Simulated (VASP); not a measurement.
# HfMo: results and run times by method

The system is a crystal of composition HfMo. A relaxation of cell and atoms at the r²SCAN level (2 atoms, 6×6×6 k mesh) needed 2.1 min in VASP, with 1 MPI rank on an Intel Xeon Platinum 8481C (Sapphire Rapids).

Starting cell: 2 atoms, space group Pm-3m, edges of 3.341 Å, angles of 90°, 18.64 Å³ per atom. Relaxations of cell and atoms, computed with VASP 6.6.1. Settings: plane waves to 600 eV with PAW (Hf_pv, Mo_sv); no spin polarisation.

| Method | k mesh | Relaxed volume (Å³/atom) | Gap (eV) | Wall time | Hardware |
| --- | --- | --- | --- | --- | --- |
| PBE | 16×16×16 | 18.33 | none | 1.7 min | 1 MPI rank, Intel Xeon 6975P-C (Granite Rapids) |
| r²SCAN | 6×6×6 | 18.09 | none | 2.1 min | 1 MPI rank, Intel Xeon Platinum 8481C (Sapphire Rapids) |

No cost ratio is given, since the runs differ in hardware and settings. The time of r²SCAN includes a first step with PBE, which took 10 s.

Each step of the r²SCAN run was launched with `mpirun -np 1 vasp_std > vasp.out`.

Each time is the wall time of a single run on a host shared with other jobs, which makes it rough. Results belong to these settings; their convergence is not shown here.
